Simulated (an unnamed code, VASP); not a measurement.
# Li2Hg at 2 levels of theory: results, times and hardware

The system is a crystal of composition Li2Hg. A run at the r²SCAN level (3 atoms, 5×5×5 k mesh) needed 2.1 s in the unnamed code, on 1 thread of an AMD EPYC 9R14 (Zen 4).

Cell: 3 atoms, space group Fm-3m, edges of 4.401 Å, angles of 60°, 20.09 Å³ per atom. Single point with fields on a grid, computed with VASP 6.6.1. Settings: plane waves to 520 eV with PAW (Hg, Li_sv); a 10×10×10 k mesh; no spin polarisation; LDA. Result: no gap.

Another cell: 3 atoms, space group Fm-3m, edges of 4.347 Å, angles of 60°, 19.37 Å³ per atom. Single point with forces, stress and fields on a grid, computed with the unnamed code. Settings: plane waves to 500 eV with PAW; a 5×5×5 k mesh; no spin polarisation. r²SCAN took 2.1 s on 1 thread of an AMD EPYC 9R14 (Zen 4). Result: no gap, pressure 3.3 GPa.

The r²SCAN run was launched with `dft run input.yaml --threads 1 --pin off --max-ram 2560MiB --backend cpu --events-out ev --progress --plain --runs-dir out`.

Each time is the wall time of a single run on a shared host, where other jobs can slow it. The unnamed code was a development build of December 2026, and later builds may differ in speed. Results belong to these settings; their convergence is not shown here.
